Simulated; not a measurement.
# CH4FGaSi at 2 levels of theory: results, times and hardware

CH4FGaSi (SMILES C[SiH-][Ga+][F]) has 8 atoms, and is taken here as neutral and with spin multiplicity 3, which need not be its ground state. A run at the r²SCAN-D4/def2-SVP level (98 basis functions) finished in 3.6 s, on 2 threads of an Arm Neoverse V1. Every run below took under ten seconds.

Neighbour distances include: Ga–Si 2.59 Å, Ga–F 1.82 Å, Si–C 1.93 Å, Si–H 1.48 Å. Single points, run with an electronic-structure code. Settings: unrestricted. Hardware for each run: 2 threads of an Arm Neoverse V1.
- r²SCAN-D4 (def2-SVP, 98 functions; no search from other starts): 3.6 s; energy −2354.12928 hartree
- HF (STO-3G, 41 functions): 3.9 s; energy −2324.30928 hartree

No cost ratio is given, since the runs differ in settings.

The r²SCAN-D4/def2-SVP run was launched with `dft run input.yaml --threads 2 --pin off --max-ram 4350MiB --events-out events.jsonl --progress --plain --runs-dir runs`.

Times are wall-clock times, each measured once on a host shared with other jobs, which makes it rough. The times of the program are those of a development build of December 2026. Unless noted, its times include a search for a lower state from other starts. The results hold for the settings shown, and need not be converged.
